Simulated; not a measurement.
C48H24ClFeN8: results and run times by method

C48H24ClFeN8 has 82 atoms, and is taken here as neutral and with spin multiplicity 6, which need not be its ground state. A run at the RPA@PBE/def2-SVP level (953 basis functions) needed 35 s, on one NVIDIA H100 GPU and 11 threads of an AMD EPYC 7R13 (Zen 3), building on an earlier run.

Neighbour distances include: Fe–Cl 2.20 Å, Fe–N 2.06 Å, C–N 1.33 to 1.38 Å, C–C 1.38 to 1.46 Å. Single points, computed with an electronic-structure code. Settings: unrestricted; no search from other starts. Hardware for each run: one NVIDIA H100 GPU and 11 threads of an AMD EPYC 7R13 (Zen 3).

Method     Basis                       Energy (hartree)  Correlation energy (hartree)  Dipole (D)  Wall time  Notes
PBE-D4     def2-TZVP (1962 functions)  −4003.55992       –                             2.83        36 s       density fitting; started from an earlier run; also forces
r²SCAN-D4  def2-TZVP (1962 functions)  −4005.38329       –                             –           46 s       density fitting; started from an earlier run
HF         STO-3G (331 functions)      −3943.39639       –                             –           16 s
PBE0-D4    def2-TZVP (1962 functions)  −4003.68231       –                             –           66 s       density fitting; started from an earlier run
MP2        def2-SVP (953 functions)    −3994.88870       −7.34713                      –           41 s       66 frozen orbitals; started from an earlier run
RPA@PBE    def2-SVP (953 functions)    −3998.82380       −11.99823                     –           35 s       66 frozen orbitals; started from an earlier run

No ratio to PBE-D4/def2-TZVP is drawn for the higher levels, since the runs differ in settings. ⟨S²⟩ of the unrestricted determinant reaches 17.42, against 8.75 for a pure spin state.

The RPA@PBE/def2-SVP run was launched with:
    dft run in.yaml --threads 11 --pin off --events-out ev --progress --plain --max-ram 174080MiB --backend cuda --devices 0, --max-vram 75GiB

Each time is the wall time of a single run on a shared host, where other jobs can slow it. The program was a development build of December 2026, and later builds may differ in speed. Results belong to these settings; their convergence is not shown here.
